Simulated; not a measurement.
# The cost of calculations on Cu4B

Cu4B has 5 atoms, and is taken here with a charge of −1 and with spin multiplicity 1. A run at the PBE0-D4/def2-TZVPD level (229 basis functions) took 5.5 s, on 4 threads of an Intel Xeon Platinum 8581C (Emerald Rapids).

Neighbour distances: Cu–Cu 2.35 to 2.48 Å, Cu–B 1.95 to 2.12 Å. Single points, run with an electronic-structure code. Settings: def2-TZVPD (229 functions); no search from other starts. Each run used 4 threads of an Intel Xeon Platinum 8581C (Emerald Rapids).
- PBE-D4 (started from an earlier run): 2.3 s; energy −6586.06556 hartree, HOMO–LUMO gap 0.78 eV
- r²SCAN-D4 (started from an earlier run): 5.5 s; energy −6586.98182 hartree, HOMO–LUMO gap 1.01 eV
- PBE0-D4: 5.5 s; energy −6586.00316 hartree, HOMO–LUMO gap 2.01 eV

No ratio to PBE-D4 is drawn for r²SCAN-D4 or PBE0-D4, because of different settings or a start from an earlier run. The highest filled level lies above zero in at least one run, where the extra charge is then held only by the finite basis.

The PBE0-D4 run was launched with `dft run in.yaml --threads 4 --pin off --events-out ev --progress --plain --max-ram 4787MiB`.

Each time is the wall time of a single run on a shared host, where other jobs can slow it. The program was a development build of December 2026, and later builds may differ in speed. Results belong to these settings; their convergence is not shown here.
